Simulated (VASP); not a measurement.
# The cost of calculations on TiNi2Cu

The system is a crystal of composition TiNi2Cu. A run at the r²SCAN level (4 atoms, 10×10×10 k mesh) finished in 33 min in VASP, with 1 MPI rank on an Intel Xeon.

Cell: 4 atoms, space group I4/mmm, edges of 4.419 Å, angles of 130.9°, 130.9° and 72°, 12.06 Å³ per atom. Single points with forces, stress and populations, run with VASP 6.6.1. Settings: a 10×10×10 k mesh; spin-polarised.

| Method | Basis | Gap (eV) | Pressure (GPa) | Wall time | Hardware |
| --- | --- | --- | --- | --- | --- |
| LDA | PAW (Cu, Ni, Ti_sv), 520 eV | none | −12.6 | 19 min | 1 MPI rank, Intel Xeon 6975P-C (Granite Rapids) |
| PBEsol | PAW (Cu, Ni, Ti_sv), 520 eV | none | −6.6 | 17 min | 1 MPI rank, AMD EPYC 7R13 (Zen 3) |
| r²SCAN | PAW (Cu, Ni, Ti_sv), 660 eV | none | −4.0 | 33 min | 1 MPI rank, Intel Xeon |

No ratio to LDA is drawn for r²SCAN, since the runs differ in hardware and settings. The time of r²SCAN includes a first step with PBE, which took 9.4 min.

Each step of the r²SCAN run was launched with `mpirun -np 1 vasp_std > vasp.out`.

Times are wall-clock times, each measured once on a host shared with other jobs, which makes it rough. The results hold for the settings shown, and need not be converged.
